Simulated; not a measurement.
# What PBE and r²SCAN cost for SrN2H4

The system is a crystal of composition SrN2H4. A run at the r²SCAN level (14 atoms, 7×7×7 k mesh) finished in 45 s, on 1 thread of an Arm Neoverse V2. Every run below took under five minutes.

Cell: 14 atoms, space group I4_1/amd, edges of 6.679 Å, angles of 131.8°, 131.8° and 70.5°, 11.58 Å³ per atom. Single points with forces, stress, populations and field gradients, computed with an electronic-structure code. Settings: a 7×7×7 k mesh. Each run used 1 thread of an Arm Neoverse V2.
- PBE+SOC (plane waves to 420 eV with fully relativistic PAW; noncollinear spin; also fields on a grid): 2.8 min; gap 2.42 eV, pressure 1.3 GPa, largest force 0.008 eV/Å
- PBEsol (plane waves to 420 eV with PAW; no spin polarisation): 18 s; gap 2.30 eV, pressure −0.1 GPa, largest force 0.205 eV/Å
- r²SCAN (plane waves to 500 eV with PAW; no spin polarisation; also fields on a grid): 45 s; gap 2.83 eV, pressure −0.4 GPa, largest force 0.297 eV/Å

No ratio to PBE+SOC is drawn for r²SCAN, since the runs differ in settings.

The r²SCAN run was launched with `dft run input.yaml --threads 1 --pin off --max-ram 2560MiB --backend cpu --events-out ev --progress --plain --runs-dir out`.

Times are wall-clock times, each measured once on a host shared with other jobs, which makes it rough. The times of the program are those of a development build of December 2026. With spin, its times can include a search for a lower state. Gaps are read on the k mesh, which can miss the band edges. The results hold for the settings shown, and need not be converged.
